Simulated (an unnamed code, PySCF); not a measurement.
# The cost of calculations on C4H8ClFSi

C4H8ClFSi (SMILES C=C(C)[Si](C)(F)Cl) has 15 atoms, and is taken here as neutral and with spin multiplicity 1. A run at the CCSD(T)/def2-SVP level (146 basis functions) finished in 26 s in the unnamed code, on 4 threads of an Arm Neoverse V1.

Neighbour distances include: Si–Cl 2.07 Å, Si–F 1.63 Å, Si–C 1.85 to 1.86 Å, C–C 1.34 to 1.50 Å. Single points, computed with the unnamed code. Each one ran with 4 threads of an Arm Neoverse V1.

| Method | Basis | Energy (hartree) | Correlation energy (hartree) | Wall time | Notes |
| --- | --- | --- | --- | --- | --- |
| MP2 | def2-TZVPP (351 functions) | −1005.49172 | −1.22998 | 9.3 s | 15 frozen orbitals |
| CCSD(T) | def2-SVP (146 functions) | −1004.75591 | −1.06080 | 26 s | 15 frozen orbitals |

No cost ratio is given, since the runs differ in settings.

Another geometry was used too. Neighbour distances include: Si–Cl 2.02 Å, Si–F 1.62 Å, Si–C 1.89 Å, C–C 1.33 to 1.50 Å. NMR calculation with field gradients and fields on a grid, run with PySCF 2.14.0 (with in-house routines). Settings: pcSseg-1 (173 functions); density fitting; PBE0. Result: mean C shielding 108.3 ppm, mean H shielding 29.30 ppm, HOMO–LUMO gap 7.46 eV.

Neighbour distances include: Si–Cl 2.02 Å, Si–F 1.62 Å, Si–C 1.89 Å, C–C 1.33 to 1.50 Å. Single point, computed with the unnamed code. Settings: def2-SVP (146 functions); no search from other starts. r²SCAN-D4 took 2.2 s on 4 threads of an Arm Neoverse V1. Result: energy −1006.27130 hartree.

The CCSD(T)/def2-SVP run was launched with `dft run input.yaml --threads 4 --pin off --max-ram 7830MiB --events-out events.jsonl --progress --plain --runs-dir runs`.

Each time is the wall time of a single run on a host shared with other jobs, which makes it rough. The times of the unnamed code are those of a development build of December 2026. Unless noted, its times include a search for a lower state from other starts. The results hold for the settings shown, and need not be converged.
